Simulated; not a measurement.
The cost of calculations on Si2H3SO

Si2H3SO (SMILES [O][SiH2][SiH]=S) has 7 atoms, and is taken here as neutral and with spin multiplicity 2. A run at the r²SCAN-D4/def2-SVP level (83 basis functions) needed 3.3 s, on 2 threads of an Arm Neoverse V1.

Neighbour distances: Si–S 1.99 Å, Si–Si 2.45 Å, Si–O 1.53 Å, Si–H 1.45 to 1.47 Å. Single points, run with an electronic-structure code. Settings: unrestricted. Hardware for each run: 2 threads of an Arm Neoverse V1.

Method     Basis                    Energy (hartree)  Wall time  Notes
r²SCAN-D4  def2-SVP (83 functions)  −1053.68905       3.3 s      no search from other starts
HF         STO-3G (35 functions)    −1039.87232       1.5 s

No cost ratio is given, since the runs differ in settings. ⟨S²⟩ of the unrestricted determinant reaches 1.33, against 0.75 for a pure spin state.

The r²SCAN-D4/def2-SVP run was launched with:
    dft run input.yaml --threads 2 --pin off --max-ram 4350MiB --events-out events.jsonl --progress --plain --runs-dir runs

Each time is the wall time of a single run on a host shared with other jobs, which makes it rough. The program was a development build of December 2026, and later builds may differ in speed. Unless noted, its times include a search for a lower state from other starts. The results hold for the settings shown, and need not be converged.
